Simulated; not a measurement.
# C4F9: results and run times by method

C4F9 has 13 atoms, and is taken here as neutral and with spin multiplicity 2. A run at the B2GP-PLYP/cc-pVDZ level (182 basis functions) needed 9.5 s, on 4 threads of an AMD EPYC 7R13 (Zen 3).

Neighbour distances: C–F 1.35 to 1.38 Å, C–C 1.45 Å. Single point with forces, run with an electronic-structure code. Settings: def2-SVP (182 functions); unrestricted; scalar-relativistic. ωB97X took 49 s on 4 threads of an AMD EPYC 7R13 (Zen 3). Result: energy −1050.70812 hartree.

Another geometry was used too. Neighbour distances: C–F 1.51 to 1.54 Å, C–C 1.62 Å. The geometry need not be a minimum. Single point, run with an electronic-structure code. Settings: cc-pVDZ (182 functions); unrestricted. B2GP-PLYP (13 frozen orbitals) took 9.5 s on 4 threads of an AMD EPYC 7R13 (Zen 3). Result: energy −1049.74500 hartree.

The B2GP-PLYP/cc-pVDZ run was launched with `dft run in.yaml --threads 4 --pin off --events-out ev --progress --plain --max-ram 66560MiB --backend cpu`.

Each time is the wall time of a single run on a host shared with other jobs, which makes it rough. The program was a development build of December 2026, and later builds may differ in speed. Unless noted, its times include a search for a lower state from other starts. Results belong to these settings; their convergence is not shown here.
